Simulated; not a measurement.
# The cost of calculations on Pb2H8O6

Pb2H8O6 has 16 atoms, and is taken here as neutral and with spin multiplicity 3, which need not be its ground state. A run at the PBE0-D4/def2-TZVP level (334 basis functions) finished in 54 s, on 4 threads of an Arm Neoverse V1. Every run below took under a minute.

Neighbour distances: Pb–O 2.20 to 2.47 Å, O–H 0.97 to 1.08 Å. No bond of normal length joins Pb2H6O5 and H2O, which come within 1.54 Å. Single points, run with an electronic-structure code. Settings: unrestricted; core potential. Each one ran with 4 threads of an Arm Neoverse V1.

| Method | Basis | Energy (hartree) | Wall time | Notes |
| --- | --- | --- | --- | --- |
| LDA | def2-SVPD (266 functions) | −837.87850 | 24 s |  |
| PBE-D4 | def2-TZVP (334 functions) | −841.75847 | 19 s | no search from other starts; started from an earlier run |
| PBE0-D4 | def2-TZVP (334 functions) | −841.64538 | 54 s | no search from other starts |

No ratio to PBE-D4/def2-TZVP is drawn for PBE0-D4/def2-TZVP, since the runs differ in settings.

The PBE0-D4/def2-TZVP run was launched with `dft run in.yaml --threads 4 --pin off --events-out ev --progress --plain --max-ram 4787MiB`.

Times are wall-clock times, each measured once on a host shared with other jobs, which makes it rough. The program was a development build of December 2026, and later builds may differ in speed. Unless noted, its times include a search for a lower state from other starts. Results belong to these settings; their convergence is not shown here.
